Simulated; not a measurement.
# Timings for NiH2S2: PBE, PBE0 and more

NiH2S2 has 5 atoms, and is taken here with a charge of +1 and with spin multiplicity 2. A run at the PBE0-D4/def2-TZVP level (131 basis functions) needed 5.5 s, on 4 threads of an Arm Neoverse V2. Every run below took under a minute.

Neighbour distances: Ni–S 2.14 Å, S–H 1.35 Å. Single points, computed with an electronic-structure code. Settings: def2-TZVP (131 functions); unrestricted; no search from other starts. Each run used 4 threads of an Arm Neoverse V2.

| Method | Energy (hartree) | Wall time | Notes |
| --- | --- | --- | --- |
| PBE-D4 | −2305.08255 | 4.4 s | started from an earlier run |
| r²SCAN-D4 | −2305.58640 | 10 s | started from an earlier run |
| PBE0-D4 | −2305.13197 | 5.5 s |  |

No ratio to PBE-D4 is drawn for r²SCAN-D4 or PBE0-D4, because of different settings or a start from an earlier run. ⟨S²⟩ of the unrestricted determinant reaches 1.76, against 0.75 for a pure spin state.

The PBE0-D4 run was launched with `dft run in.yaml --threads 4 --pin off --events-out ev --progress --plain --max-ram 3916MiB`.

Times are wall-clock times, each measured once on a host shared with other jobs, which makes it rough. The times of the program are those of a development build of December 2026. The results hold for the settings shown, and need not be converged.
